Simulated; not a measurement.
Timings for CH3BCl2Ge: HF and r²SCAN

CH3BCl2Ge has 8 atoms, and is taken here as neutral and with spin multiplicity 1. A run at the r²SCAN-D4/def2-SVP level (111 basis functions) finished in 1.9 s, on 2 threads of an Intel Xeon Platinum 8259CL (Cascade Lake). Every run below took under ten seconds.

Neighbour distances: Ge–Cl 2.19 Å, B–C 1.39 Å, C–H 1.08 Å, B–H 1.14 Å. No bond of normal length joins CH3B and GeCl2, which come within 2.75 Å. Single points, computed with an electronic-structure code. Each one ran with 2 threads of an Intel Xeon Platinum 8259CL (Cascade Lake).

Method     Basis                     Energy (hartree)  HOMO–LUMO gap (eV)  Wall time  Notes
r²SCAN-D4  def2-SVP (111 functions)  −3061.48055       3.12                1.9 s      no search from other starts
HF         STO-3G (49 functions)     −3024.42984       –                   0.38 s

No cost ratio is given, since the runs differ in settings.

The r²SCAN-D4/def2-SVP run was launched with:
    dft run input.yaml --threads 2 --pin off --max-ram 4350MiB --events-out events.jsonl --progress --plain --runs-dir runs

Times are wall-clock times, each measured once on a shared host, where other jobs can slow it. The program was a development build of December 2026, and later builds may differ in speed. Unless noted, its times include a search for a lower state from other starts. Results belong to these settings; their convergence is not shown here.
